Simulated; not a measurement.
# How long does CCSD(T) take for SnH3Cl?

SnH3Cl has 5 atoms, and is taken here as neutral and with spin multiplicity 1. A run at the CCSD(T)/def2-TZVPP level (134 basis functions) took 15 s, on 2 threads of an Arm Neoverse V1. Every run below took under a minute.

Neighbour distances: Sn–Cl 2.92 Å, Sn–H 1.77 Å, Cl–H 1.28 Å. Single points, run with an electronic-structure code. Settings: core potential. Hardware for each run: 2 threads of an Arm Neoverse V1.

| Method | Basis | Energy (hartree) | Correlation energy (hartree) | HOMO–LUMO gap (eV) | Wall time | Notes |
| --- | --- | --- | --- | --- | --- | --- |
| BLYP-D4 | def2-TZVPP (134 functions) | −676.23381 | – | – | 1.2 s |  |
| PBE-D4 | def2-TZVPP (134 functions) | −676.08965 | – | – | 1.1 s |  |
| B97M-V | def2-TZVPP (134 functions) | −676.16704 | – | – | 5.0 s |  |
| r²SCAN-D4 | def2-TZVPP (134 functions) | −676.33031 | – | – | 2.5 s |  |
| B3LYP-D4 | def2-TZVPP (134 functions) | −676.38674 | – | – | 1.6 s |  |
| PBE0-D4 | def2-TZVPP (134 functions) | −676.13587 | – | 4.26 | 1.6 s |  |
| ωB97M-V | def2-TZVPP (134 functions) | −676.20026 | – | – | 5.5 s |  |
| PBE-QIDH | def2-TZVPP (134 functions) | −675.85033 | – | – | 2.9 s | 9 frozen orbitals |
| MP2 | def2-QZVPP (242 functions) | −675.35269 | −0.76179 | – | 5.5 s | 9 frozen orbitals |
| RPA@PBE | def2-TZVPP (134 functions) | −675.37518 | −0.83096 | – | 2.6 s | 9 frozen orbitals |
| CCSD(T) | def2-TZVPP (134 functions) | −675.14911 | −0.57300 | – | 15 s | 9 frozen orbitals |

At the same numerical settings on the same kind of machine, PBE-QIDH/def2-TZVPP took about 2.6 times as long as PBE-D4/def2-TZVPP, RPA@PBE/def2-TZVPP about 2.4 times and CCSD(T)/def2-TZVPP about 14 times. No ratio to PBE-D4/def2-TZVPP is drawn for MP2/def2-QZVPP, since the runs differ in settings.

The CCSD(T)/def2-TZVPP run was launched with `dft run in.yaml --threads 2 --pin off --events-out ev --progress --plain --max-ram 4352MiB`.

Times are wall-clock times, each measured once on a shared host, where other jobs can slow it. The times of the program are those of a development build of December 2026. Unless noted, its times include a search for a lower state from other starts. The results hold for the settings shown, and need not be converged.
